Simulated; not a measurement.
# What LDA and CCSD(T) cost for CH8GaNSi

CH8GaNSi (SMILES N[SiH2][CH2][GaH2]) has 12 atoms, and is taken here as neutral and with spin multiplicity 1. A run at the CCSD(T)/def2-TZVPP level (264 basis functions) finished in 2.9 min, on 4 threads of an Arm Neoverse V2. Every run below took under five minutes.

Neighbour distances include: Ga–C 1.97 Å, Si–N 1.72 Å, Si–C 1.86 Å, Ga–H 1.57 Å. Single points, run with an electronic-structure code. Hardware for each run: 4 threads of an Arm Neoverse V2.

| Method | Basis | Energy (hartree) | Correlation energy (hartree) | HOMO–LUMO gap (eV) | Dipole (D) | Wall time | Notes |
| --- | --- | --- | --- | --- | --- | --- | --- |
| LDA | def2-TZVPP (264 functions) | −2307.01941 | – | 3.47 | – | 1.2 s |  |
| revPBE-D4 | def2-TZVPP (264 functions) | −2311.87411 | – | 3.72 | – | 2.0 s |  |
| B97M-V | def2-TZVPP (264 functions) | −2311.63734 | – | 4.10 | – | 9.5 s |  |
| r²SCAN-D4 | def2-TZVPP (264 functions) | −2311.99092 | – | 4.21 | 1.77 | 4.8 s | also forces |
| HSE06-D4 | def2-TZVPP (264 functions) | −2311.58392 | – | 5.05 | – | 3.5 s |  |
| PBE0-D4 | def2-TZVPP (264 functions) | −2311.59768 | – | 5.82 | – | 3.3 s |  |
| ωB97X-V | def2-TZVPP (264 functions) | −2311.83448 | – | 10.17 | – | 8.0 s |  |
| B2PLYP | def2-TZVPP (264 functions) | −2311.51118 | – | – | – | 5.0 s | 16 frozen orbitals |
| MP2 | def2-QZVPP (513 functions) | −2310.32121 | −1.03822 | – | – | 25 s | 16 frozen orbitals |
| RPA@PBE | def2-TZVPP (264 functions) | −2310.43347 | −1.27045 | – | – | 5.5 s | 16 frozen orbitals |
| CCSD(T) | def2-TZVPP (264 functions) | −2310.05327 | −0.82498 | – | – | 2.9 min | 16 frozen orbitals |

On like hardware and at like settings, B2PLYP/def2-TZVPP took about 4.0 times as long as LDA/def2-TZVPP, RPA@PBE/def2-TZVPP about 4.4 times and CCSD(T)/def2-TZVPP about 140 times. No ratio to LDA/def2-TZVPP is drawn for r²SCAN-D4/def2-TZVPP or MP2/def2-QZVPP, since the runs differ in settings.

The CCSD(T)/def2-TZVPP run was launched with `dft run in.yaml --threads 4 --pin off --events-out ev --progress --plain --max-ram 10444MiB`.

Each time is the wall time of a single run on a host shared with other jobs, which makes it rough. The program was a development build of December 2026, and later builds may differ in speed. Unless noted, its times include a search for a lower state from other starts. Results belong to these settings; their convergence is not shown here.
